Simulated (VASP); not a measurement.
How long does r²SCAN take for Zn4HO4?

The system is a supercell of composition Zn4HO4. A run at the r²SCAN level (9 atoms, 4×4×8 k mesh) finished in 13 min in VASP, with 1 MPI rank on an Intel Xeon.

Cell: 9 atoms, edges of 5.515, 5.515 and 3.243 Å, angles of 90°, 10.96 Å³ per atom. Single points with forces and stress, run with VASP 6.6.1. Settings: a 4×4×8 k mesh; no spin polarisation.

Method  Basis                   Gap (eV)  Pressure (GPa)  Largest force (eV/Å)  Wall time  Hardware                           Notes
PBEsol  PAW (H, O, Zn), 520 eV  none      10.1            4.622                 3.7 min    1 MPI rank, AMD EPYC 9R45 (Zen 5)  also fields on a grid
r²SCAN  PAW (H, O, Zn), 580 eV  none      10.9            4.607                 13 min     1 MPI rank, Intel Xeon

No cost ratio is given, since the runs differ in hardware and settings. The forces show that the atoms are well away from equilibrium. The time of r²SCAN includes a first step with PBE, which took 4.7 min.

Each step of the r²SCAN run was launched with:
    mpirun -np 1 vasp_std > vasp.out

Times are wall-clock times, each measured once on a shared host, where other jobs can slow it. Results belong to these settings; their convergence is not shown here.
